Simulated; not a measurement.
Timings for CH4AlBrO: LDA, CCSD(T) and more

CH4AlBrO has 8 atoms, and is taken here as neutral and with spin multiplicity 1. A run at the CCSD(T)/def2-TZVPP level (208 basis functions) finished in 93 s, on 4 threads of an Arm Neoverse V1.

Neighbour distances include: Al–Br 2.44 Å, Al–C 2.01 Å, C–O 1.31 Å, Al–H 1.58 Å. Single points, computed with an electronic-structure code. Each one ran with 4 threads of an Arm Neoverse V1.

Method      Basis                       Energy (hartree)  Correlation energy (hartree)  HOMO–LUMO gap (eV)  Dipole (D)  Wall time  Notes
LDA         def2-TZVPP (208 functions)  −2926.83710       –                             3.21                –           1.0 s
BLYP-D4     def2-TZVPP (208 functions)  −2932.38045       –                             3.41                –           1.5 s
B97M-V      def2-TZVPP (208 functions)  −2931.83115       –                             4.00                –           7.5 s
r²SCAN-D4   def2-TZVPP (208 functions)  −2932.26891       –                             3.88                4.40        4.0 s      also forces
HSE06-D4    def2-TZVPP (208 functions)  −2931.82332       –                             4.81                –           2.6 s
PBE0-D4     def2-TZVPP (208 functions)  −2931.83079       –                             5.59                –           2.5 s
r²SCAN0-D4  def2-TZVPP (208 functions)  −2932.24461       –                             5.91                –           4.5 s
B2PLYP      def2-TZVPP (208 functions)  −2931.78125       –                             –                   –           4.6 s      16 frozen orbitals
MP2         def2-QZVPP (393 functions)  −2930.61902       −1.11290                      –                   –           21 s       16 frozen orbitals
RPA@PBE     def2-TZVPP (208 functions)  −2930.61094       −1.22877                      –                   –           3.9 s      16 frozen orbitals
CCSD(T)     def2-TZVPP (208 functions)  −2930.26385       −0.81954                      –                   –           93 s       16 frozen orbitals

With matching settings and hardware, B2PLYP/def2-TZVPP took about 4.6 times as long as LDA/def2-TZVPP, RPA@PBE/def2-TZVPP about 3.9 times and CCSD(T)/def2-TZVPP about 93 times. No ratio to LDA/def2-TZVPP is drawn for r²SCAN-D4/def2-TZVPP or MP2/def2-QZVPP, since the runs differ in settings.

The CCSD(T)/def2-TZVPP run was launched with:
    dft run in.yaml --threads 4 --pin off --events-out ev --progress --plain --max-ram 10444MiB

Each time is the wall time of a single run on a shared host, where other jobs can slow it. The program was a development build of December 2026, and later builds may differ in speed. Unless noted, its times include a search for a lower state from other starts. Results belong to these settings; their convergence is not shown here.
